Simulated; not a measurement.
# SnSi2S at 2 levels of theory: results, times and hardware

SnSi2S (SMILES [Sn]=[Si]1[Si]=[S+]1) has 4 atoms, and is taken here with a charge of +1 and with spin multiplicity 2. A run at the CCSD(T)/def2-SVP level (80 basis functions) took 24 s, on 1 thread of an Arm Neoverse V2. Every run below took under a minute.

Neighbour distances: Sn–Si 2.60 Å, Si–S 2.14 to 2.29 Å, Si–Si 2.42 Å. Single points, run with an electronic-structure code. Settings: unrestricted; core potential. Hardware for each run: 1 thread of an Arm Neoverse V2.
- MP2 (def2-TZVPP, 176 functions; 19 frozen orbitals): 54 s; energy −1189.18604 hartree, correlation energy −0.64870 hartree
- CCSD(T) (def2-SVP, 80 functions; 19 frozen orbitals): 24 s; energy −1188.60720 hartree, correlation energy −0.41891 hartree

No ratio is drawn from the two times, since the runs differ in settings.

The CCSD(T)/def2-SVP run was launched with `dft run input.yaml --threads 1 --pin off --max-ram 2610MiB --events-out events.jsonl --progress --plain --runs-dir runs`.

Each time is the wall time of a single run on a host shared with other jobs, which makes it rough. The program was a development build of December 2026, and later builds may differ in speed. Unless noted, its times include a search for a lower state from other starts. The results hold for the settings shown, and need not be converged.
